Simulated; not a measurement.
# Ca6H4O8 at 2 levels of theory: results, times and hardware

Ca6H4O8 has 18 atoms, and is taken here as neutral and with spin multiplicity 3, which need not be its ground state. A run at the PBE0-D4/def2-SVP level (276 basis functions) finished in 96 s, on 4 threads of an Arm Neoverse V2. Every run below took under five minutes.

Neighbour distances: Ca–Ca 3.05 to 4.32 Å, Ca–O 2.05 to 2.50 Å, O–H 0.96 to 0.97 Å. Single points, run with an electronic-structure code. Settings: def2-SVP (276 functions); unrestricted; no search from other starts. Each one ran with 4 threads of an Arm Neoverse V2.
- PBE-D4 (started from an earlier run): 81 s; energy −4667.64351 hartree
- PBE0-D4: 96 s; energy −4667.85625 hartree

No cost ratio is given, since the runs differ in settings.

The PBE0-D4 run was launched with `dft run in.yaml --threads 4 --pin off --events-out ev --progress --plain --max-ram 6963MiB`.

Each time is the wall time of a single run on a host shared with other jobs, which makes it rough. The times of the program are those of a development build of December 2026. Results belong to these settings; their convergence is not shown here.
